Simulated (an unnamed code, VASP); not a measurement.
# What r²SCAN cost for Ta3MoGe

The system is a crystal of composition Ta3MoGe. A run at the r²SCAN level (10 atoms, 6×6×10 k mesh) finished in 1.8 min in the unnamed code, on 1 thread of an Intel Xeon at 2.7 GHz.

Starting cell: 5 atoms, space group Cmmm, edges of 3.943, 3.943 and 7.672 Å, angles of 90°, 90° and 116.7°, 21.31 Å³ per atom. Relaxation of cell and atoms, computed with VASP 6.6.1. Settings: plane waves to 500 eV with PAW (Ge_d, Mo_sv, Ta_pv); a 5×5×2 k mesh; no spin polarisation; PBE. Result: relaxed volume 19.47 Å³/atom, no gap.

Another cell: 10 atoms, space group Cmmm, edges of 7.143, 7.143 and 3.444 Å, angles of 90°, 90° and 92.4°, 17.55 Å³ per atom. Single point with forces and stress, run with the unnamed code. Settings: plane waves to 500 eV with PAW; a 6×6×10 k mesh; no spin polarisation. r²SCAN took 1.8 min on 1 thread of an Intel Xeon at 2.7 GHz. Result: no gap, pressure −3.0 GPa, largest force 0.109 eV/Å.

The r²SCAN run was launched with `dft run input.yaml --threads 1 --pin off --max-ram 2560MiB --backend cpu --events-out ev --progress --plain --runs-dir out`.

Each time is the wall time of a single run on a shared host, where other jobs can slow it. The times of the unnamed code are those of a development build of December 2026. The results hold for the settings shown, and need not be converged.
